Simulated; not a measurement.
# How long does HSE06 take for FeGe127?

The system is a supercell of composition FeGe127 with a charge of −1 per cell. A run at the HSE06 level (128 atoms, 1×1×1 shifted k mesh) took 9.9 min, on one NVIDIA GB200 GPU and 8 threads of an Arm Neoverse V2.

Cell: 128 atoms, edges of 16.053 Å, angles of 60°, 22.85 Å³ per atom. Single point with forces, populations and analysis of states, computed with an electronic-structure code. Settings: plane waves to 420 eV with PAW; a 1×1×1 shifted k mesh; spin-polarised; symmetry off. HSE06 took 9.9 min on one NVIDIA GB200 GPU and 8 threads of an Arm Neoverse V2. Result: largest force 1.106 eV/Å.

At one k point in this cell, the results of HSE06 may be off. The forces show that the atoms are well away from equilibrium.

Starting cell: 128 atoms, edges of 16.053 Å, angles of 60°, 22.85 Å³ per atom. Its atoms' positions may differ from those above. Relaxation of the atoms, computed with an electronic-structure code. Further output: populations. Settings: plane waves to 420 eV with PAW; a 1×1×1 shifted k mesh; spin-polarised; symmetry off. PBEsol took 24 s on one NVIDIA GB200 GPU and 8 threads of an Arm Neoverse V2. Result: gap 0.23 eV, net moment 1.00 μB.

The HSE06 run was launched with `dft run in.yaml --threads 8 --pin off --max-ram 118750MiB --runs-dir r --events-out ev --progress --plain --backend cuda --devices 0, --max-vram 170GiB`.

Each time is the wall time of a single run on a shared host, where other jobs can slow it. Other jobs may have used the GPU too. The program was a development build of December 2026, and later builds may differ in speed. With spin, its times can include a search for a lower state. Gaps lie between the cell's highest filled and lowest empty level on the k mesh. The results hold for the settings shown, and need not be converged.
